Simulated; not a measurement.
# What PBEsol and HSE06 cost for Sr32O33

The system is a supercell of composition Sr32O33. A run at the HSE06 level (65 atoms, 1×1×1 shifted k mesh) took 23 s, on one NVIDIA GB300 GPU and 8 threads of an Arm Neoverse V2.

Cell: 65 atoms, edges of 10.245 Å, angles of 90°, 16.55 Å³ per atom. Single point with forces, populations and analysis of states, computed with an electronic-structure code. Settings: plane waves to 420 eV with PAW; a 1×1×1 shifted k mesh; no spin polarisation; symmetry off. HSE06 took 23 s on one NVIDIA GB300 GPU and 8 threads of an Arm Neoverse V2. Result: gap 5.16 eV, largest force 0.576 eV/Å.

The forces show that the atoms are well away from equilibrium.

Starting cell: 65 atoms, edges of 10.245 Å, angles of 90°, 16.55 Å³ per atom. Its atoms' positions may differ from those above. Relaxation of the atoms, run with an electronic-structure code. Further output: populations. Settings: plane waves to 420 eV with PAW; a 1×1×1 shifted k mesh; no spin polarisation; symmetry off. PBEsol took 7.1 s on one NVIDIA GB300 GPU and 8 threads of an Arm Neoverse V2. Result: gap 3.33 eV.

The HSE06 run was launched with `dft run in.yaml --threads 8 --pin off --max-ram 118750MiB --runs-dir r --events-out ev --progress --plain --backend cuda --devices 0,`.

Times are wall-clock times, each measured once on a host shared with other jobs, which makes it rough. Other jobs may have used the GPU too. The times of the program are those of a development build of December 2026. Gaps lie between the cell's highest filled and lowest empty level on the k mesh. The results hold for the settings shown, and need not be converged.
